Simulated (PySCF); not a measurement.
The cost of calculations on Be4H8O4

Be4H8O4 has 16 atoms, and is taken here as neutral and with spin multiplicity 1. An NMR calculation at the PBE0/pcSseg-1 level (156 basis functions) took 22 s in PySCF, on 1 thread of an Arm Neoverse V1. Every run below took under a minute.

Neighbour distances: Be–O 1.74 Å, O–H 0.96 Å, Be–H 1.35 Å. NMR calculations, run with PySCF 2.14.0 (with in-house routines). Settings: pcSseg-1 (156 functions); density fitting. Hardware for each run: 1 thread of an Arm Neoverse V1.

Method  Mean H shielding (ppm)  HOMO–LUMO gap (eV)  Wall time  Notes
KT2     27.87                   6.10                23 s
PBE0    28.01                   8.46                22 s       also field gradients and fields on a grid

No ratio is drawn from the two times, since the runs differ in settings.

Each time is the wall time of a single run on a host shared with other jobs, which makes it rough. The results hold for the settings shown, and need not be converged.
